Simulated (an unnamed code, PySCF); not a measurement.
# C6H6FNO at 4 levels of theory: results, times and hardware

C6H6FNO (SMILES Nc1cc(F)ccc1O) has 15 atoms, and is taken here as neutral and with spin multiplicity 1. A run at the CCSD(T)/def2-SVP level (156 basis functions) finished in 67 s in the unnamed code, on 4 threads of an Arm Neoverse V1.

Neighbour distances include: C–F 1.35 Å, C–O 1.35 Å, C–N 1.43 Å, C–C 1.39 to 1.41 Å. Single points, computed with the unnamed code. Each one ran with 4 threads of an Arm Neoverse V1.
- MP2 (def2-TZVPP, 363 functions; 9 frozen orbitals): 14 s; energy −461.25976 hartree, correlation energy −1.63573 hartree
- CCSD(T) (def2-SVP, 156 functions; 9 frozen orbitals): 67 s; energy −460.49460 hartree, correlation energy −1.40297 hartree

No ratio is drawn from the two times, since the runs differ in settings.

Another geometry was used too. Neighbour distances include: C–F 1.35 Å, C–O 1.37 Å, C–N 1.40 Å, C–C 1.38 to 1.41 Å. NMR calculation, computed with PySCF 2.14.0 (with in-house routines). Settings: pcSseg-1 (183 functions); density fitting; continuum solvent, chloroform; PBE. Result: mean C shielding 52.4 ppm, mean H shielding 26.42 ppm, HOMO–LUMO gap 3.95 eV.

Neighbour distances include: C–F 1.35 Å, C–O 1.37 Å, C–N 1.40 Å, C–C 1.38 to 1.41 Å. Single point, run with the unnamed code. Settings: def2-SVP (156 functions); no search from other starts. r²SCAN-D4 took 2.5 s on 4 threads of an Arm Neoverse V1. Result: energy −461.48269 hartree.

The CCSD(T)/def2-SVP run was launched with `dft run input.yaml --threads 4 --pin off --max-ram 7830MiB --events-out events.jsonl --progress --plain --runs-dir runs`.

Times are wall-clock times, each measured once on a host shared with other jobs, which makes it rough. The unnamed code was a development build of December 2026, and later builds may differ in speed. Unless noted, its times include a search for a lower state from other starts. Results belong to these settings; their convergence is not shown here.
